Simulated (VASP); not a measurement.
# The cost of calculations on BaSr

The system is a crystal of composition BaSr. A run at the HSE06 level (2 atoms, 4×4×3 k mesh) finished in 5.9 min in VASP, with 1 MPI rank on an Intel Xeon Platinum 8488C (Sapphire Rapids).

Cell: 2 atoms, space group P-6m2, edges of 3.972, 3.972 and 5.293 Å, angles of 90°, 90° and 120°, 36.16 Å³ per atom. Single points with forces and stress, computed with VASP 6.6.1. Settings: no spin polarisation.

| Method | Basis | k mesh | Gap (eV) | Pressure (GPa) | Wall time | Hardware |
| --- | --- | --- | --- | --- | --- | --- |
| PBE | PAW (Ba_sv, Sr_sv), 500 eV | 8×8×5 | none | 8.9 | 18 s | 1 MPI rank, Intel Xeon |
| r²SCAN | PAW (Ba_sv, Sr_sv), 520 eV | 7×7×4 | none | 8.9 | 87 s | 1 MPI rank, Intel Xeon Platinum 8488C (Sapphire Rapids) |
| HSE06 | PAW (Ba_sv, Sr_sv), 520 eV | 4×4×3 | none | 10.1 | 5.9 min | 1 MPI rank, Intel Xeon Platinum 8488C (Sapphire Rapids) |

No ratio to PBE is drawn for r²SCAN or HSE06, since the runs differ in hardware and settings. The times of r²SCAN and HSE06 include a first step with PBE, which took 16 s and 7.8 s. A busy host probably lengthened the run of HSE06.

The starting cell is the same as above. Relaxations of cell and atoms, run with VASP 6.6.1. Settings: no spin polarisation.

| Method | Basis | k mesh | Relaxed volume (Å³/atom) | Gap (eV) | Wall time | Hardware |
| --- | --- | --- | --- | --- | --- | --- |
| PBE | PAW (Ba_sv, Sr_sv), 500 eV | 6×6×4 | 59.15 | none | 84 s | 1 MPI rank, Intel Xeon |
| r²SCAN | PAW (Ba_sv, Sr_sv), 600 eV | 8×8×5 | 61.31 | none | 13 min | 1 MPI rank, Intel Xeon Platinum 8488C (Sapphire Rapids) |

No cost ratio is given, since the runs differ in hardware and settings.

Each step of the HSE06 run was launched with `mpirun -np 1 vasp_std > vasp.out`.

Each time is the wall time of a single run on a shared host, where other jobs can slow it. The 4×4×3 mesh is coarse, and a denser one would cost more. The results hold for the settings shown, and need not be converged.
